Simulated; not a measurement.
What PBE and r²SCAN cost for Sc2S3

The system is a periodic cell of composition Sc2S3. A run at the r²SCAN level (20 atoms, 4×5×3 k mesh) needed 3.2 min, on 1 thread of an Intel Xeon Platinum 8259CL (Cascade Lake). Every run below took under five minutes.

Cell: 20 atoms, edges of 6.749, 6.196 and 9.559 Å, angles of 90°, 19.99 Å³ per atom. Single points with forces, stress, populations and field gradients, run with an electronic-structure code. Settings: a 4×5×3 k mesh; no spin polarisation. Hardware for each run: 1 thread of an Intel Xeon Platinum 8259CL (Cascade Lake).

Method  Basis        Gap (eV)  Pressure (GPa)  Largest force (eV/Å)  Wall time  Notes
PBE     PAW, 420 eV  1.45      −0.1            0.055                 1.7 min
r²SCAN  PAW, 500 eV  1.76      −0.6            0.095                 3.2 min    also fields on a grid

No ratio is drawn from the two times, since the runs differ in settings.

The r²SCAN run was launched with:
    dft run input.yaml --threads 1 --pin off --max-ram 2560MiB --backend cpu --events-out ev --progress --plain --runs-dir out

Times are wall-clock times, each measured once on a shared host, where other jobs can slow it. The program was a development build of December 2026, and later builds may differ in speed. Gaps are read on the k mesh, which can miss the band edges. Results belong to these settings; their convergence is not shown here.
